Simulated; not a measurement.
# How long does PBE0 take for Ag3?

Ag3 has 3 atoms, and is taken here with a charge of +1 and with spin multiplicity 3, which need not be its ground state. A run at the PBE0-D4/def2-TZVP level (120 basis functions) took 3.9 s, on 4 threads of an Arm Neoverse V1. Every run below took under ten seconds.

Neighbour distances: Ag–Ag 2.64 to 3.02 Å. Single points, computed with an electronic-structure code. Settings: def2-TZVP (120 functions); unrestricted; no search from other starts; core potential. Hardware for each run: 4 threads of an Arm Neoverse V1.
- PBE-D4 (started from an earlier run): 2.0 s; energy −440.73548 hartree
- r²SCAN-D4 (started from an earlier run): 5.5 s; energy −440.84283 hartree
- PBE0-D4: 3.9 s; energy −440.68245 hartree

No ratio to PBE-D4 is drawn for r²SCAN-D4 or PBE0-D4, because of different settings or a start from an earlier run.

The PBE0-D4 run was launched with `dft run in.yaml --threads 4 --pin off --events-out ev --progress --plain --max-ram 3916MiB`.

Each time is the wall time of a single run on a host shared with other jobs, which makes it rough. The program was a development build of December 2026, and later builds may differ in speed. The results hold for the settings shown, and need not be converged.
